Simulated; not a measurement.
C4H9ClOSi: results and run times by method

C4H9ClOSi (SMILES C=CO[SiH](Cl)CC) has 16 atoms, and is taken here as neutral and with spin multiplicity 1. A run at the CCSD(T)/def2-SVP level (151 basis functions) finished in 34 s, on 4 threads of an Arm Neoverse V2. Every run below took under a minute.

Neighbour distances include: Si–Cl 2.09 Å, Si–O 1.68 Å, Si–C 1.87 Å, C–O 1.37 Å. Single points, run with an electronic-structure code. Hardware for each run: 4 threads of an Arm Neoverse V2.

Method   Basis                       Energy (hartree)  Correlation energy (hartree)  HOMO–LUMO gap (eV)  Dipole (D)  Wall time  Notes
PBE0     def2-SVPD (226 functions)   −981.90254        –                             7.13                1.55        7.2 s      also forces
MP2      def2-TZVPP (365 functions)  −981.42399        −1.21717                      –                   –           11 s       15 frozen orbitals
CCSD(T)  def2-SVP (151 functions)    −980.74691        −1.07000                      –                   –           34 s       15 frozen orbitals

No ratio to PBE0/def2-SVPD is drawn for MP2/def2-TZVPP or CCSD(T)/def2-SVP, since the runs differ in settings.

Another geometry was used too. Neighbour distances include: Si–Cl 2.02 Å, Si–O 1.63 Å, Si–C 1.89 Å, C–O 1.35 Å. Single point, computed with an electronic-structure code. Settings: def2-SVP (151 functions); no search from other starts. r²SCAN-D4 took 2.0 s on 4 threads of an Arm Neoverse V2. Result: energy −982.23173 hartree.

The CCSD(T)/def2-SVP run was launched with:
    dft run input.yaml --threads 4 --pin off --max-ram 7830MiB --events-out events.jsonl --progress --plain --runs-dir runs

Times are wall-clock times, each measured once on a host shared with other jobs, which makes it rough. The program was a development build of December 2026, and later builds may differ in speed. Unless noted, its times include a search for a lower state from other starts. Results belong to these settings; their convergence is not shown here.
